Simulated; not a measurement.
# NaSi17N24: results and run times by method

The system is a supercell of composition NaSi17N24 with a charge of −1 per cell. A run at the HSE06 level (42 atoms, 1×1×1 shifted k mesh) took 61 s, on 8 threads of an Intel Xeon Platinum 8488C (Sapphire Rapids), building on an earlier run. Every run below took under five minutes.

Cell: 42 atoms, edges of 7.663, 7.663 and 8.778 Å, angles of 90°, 90° and 120°, 10.63 Å³ per atom. Single points with forces, computed with an electronic-structure code. Settings: spin-polarised; total moment held. Each run used 8 threads of an Intel Xeon Platinum 8488C (Sapphire Rapids).

| Method | Basis | k mesh | Gap (eV) | Largest force (eV/Å) | Net moment (μB) | Wall time | Notes |
| --- | --- | --- | --- | --- | --- | --- | --- |
| PBE | PAW (an earlier set), 420 eV | 2×2×2 shifted | 0.07 | 0.211 | 2.00 | 13 s | started from an earlier run; also populations, field gradients and analysis of states |
| r²SCAN | PAW (an earlier set), 500 eV | 1×1×1 shifted | 0.45 | 0.482 | 2.00 | 8.0 s |  |
| HSE06 | PAW (an earlier set), 420 eV | 1×1×1 shifted | 0.89 | 0.784 | 2.00 | 61 s | started from an earlier run; also populations, field gradients and analysis of states |

No ratio to PBE is drawn for r²SCAN or HSE06, since the runs differ in settings. At one k point in this cell, the results of HSE06 may be off.

The HSE06 run was launched with `dft run input.yaml --threads 8 --pin off --max-ram 18841MiB --backend cpu --events-out ev --progress --plain --runs-dir out`.

Each time is the wall time of a single run on a host shared with other jobs, which makes it rough. The times of the program are those of a development build of December 2026. With spin, its times can include a search for a lower state. Gaps lie between the cell's highest filled and lowest empty level on the k mesh. The 1×1×1 mesh is coarse, and a denser one would cost more. Results belong to these settings; their convergence is not shown here.
